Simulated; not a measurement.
# BSiNH8O3: results and run times by method

BSiNH8O3 (SMILES N.OB(O)O[SiH3]) has 14 atoms, and is taken here as neutral and with spin multiplicity 1. A geometry optimisation at the CAM-B3LYP-D4/6-31G* level (110 basis functions) took 97 s, on 4 threads of an Arm Neoverse V1. Every run below took under five minutes.

Neighbour distances include: Si–O 1.61 Å, B–O 1.35 to 1.36 Å, Si–H 1.46 to 1.47 Å, O–H 0.96 to 0.98 Å. No bond of normal length joins BSiH5O3 and NH3, which come within 1.82 Å. Single points, run with an electronic-structure code. Each one ran with 2 threads of an Intel Xeon 6975P-C (Granite Rapids).
- r²SCAN-D4 (def2-SVP, 128 functions; no search from other starts): 1.3 s; energy −599.26708 hartree, HOMO–LUMO gap 7.16 eV
- HF (STO-3G, 42 functions): 0.16 s; energy −590.05735 hartree

No ratio is drawn from the two times, since the runs differ in settings.

Neighbour distances at the start include: Si–O 1.65 Å, B–O 1.37 to 1.39 Å, Si–H 1.48 to 1.49 Å, O–H 0.96 to 0.97 Å. No bond of normal length joins BSiH5O3 and NH3, which come within 2.22 Å. Geometry optimisation, computed with an electronic-structure code. Settings: 6-31G* (110 functions). CAM-B3LYP-D4 took 97 s on 4 threads of an Arm Neoverse V1. Result: energy −599.64011 hartree, dipole 6.65 D.

The CAM-B3LYP-D4/6-31G* run was launched with `dft run input.yaml --threads 4 --pin off --max-ram 5120MiB --backend cpu --events-out ev --progress --plain --runs-dir out`.

Times are wall-clock times, each measured once on a shared host, where other jobs can slow it. The program was a development build of December 2026, and later builds may differ in speed. Unless noted, its times include a search for a lower state from other starts. The results hold for the settings shown, and need not be converged.
